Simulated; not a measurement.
# Timings for AlBGeH4: PBE, CCSD(T) and more

AlBGeH4 has 7 atoms, and is taken here with a charge of +1 and with spin multiplicity 2. A run at the CCSD(T)/def2-TZVPP level (177 basis functions) took 1.9 min, on 2 threads of an Arm Neoverse V2. Every run below took under five minutes.

Neighbour distances include: Al–Ge 2.49 Å, B–Ge 1.92 Å, Al–B 2.00 Å, Ge–H 1.54 to 1.66 Å. Single points, run with an electronic-structure code. Settings: unrestricted. Hardware for each run: 2 threads of an Arm Neoverse V2.

| Method | Basis | Energy (hartree) | Correlation energy (hartree) | Wall time | Notes |
| --- | --- | --- | --- | --- | --- |
| PBE-D4 | def2-TZVPP (177 functions) | −2345.83635 | – | 4.9 s |  |
| r²SCAN-D4 | def2-TZVPP (177 functions) | −2346.27804 | – | 14 s |  |
| B3LYP-D4 | def2-TZVPP (177 functions) | −2346.41286 | – | 6.5 s |  |
| PBE0-D4 | def2-TZVPP (177 functions) | −2345.92112 | – | 7.0 s |  |
| ωB97M-V | def2-TZVPP (177 functions) | −2346.17224 | – | 23 s |  |
| B2PLYP | def2-TZVPP (177 functions) | −2345.81231 | – | 8.5 s | 15 frozen orbitals |
| MP2 | def2-QZVPP (336 functions) | −2344.69187 | −0.67259 | 35 s | 15 frozen orbitals |
| CCSD(T) | def2-TZVPP (177 functions) | −2344.41822 | −0.44892 | 1.9 min | 15 frozen orbitals |

No ratio to PBE-D4/def2-TZVPP is drawn for the higher levels, because of different settings or searches for a lower state.

The CCSD(T)/def2-TZVPP run was launched with `dft run in.yaml --threads 2 --pin off --events-out ev --progress --plain --max-ram 4352MiB`.

Times are wall-clock times, each measured once on a shared host, where other jobs can slow it. The times of the program are those of a development build of December 2026. Unless noted, its times include a search for a lower state from other starts. The results hold for the settings shown, and need not be converged.
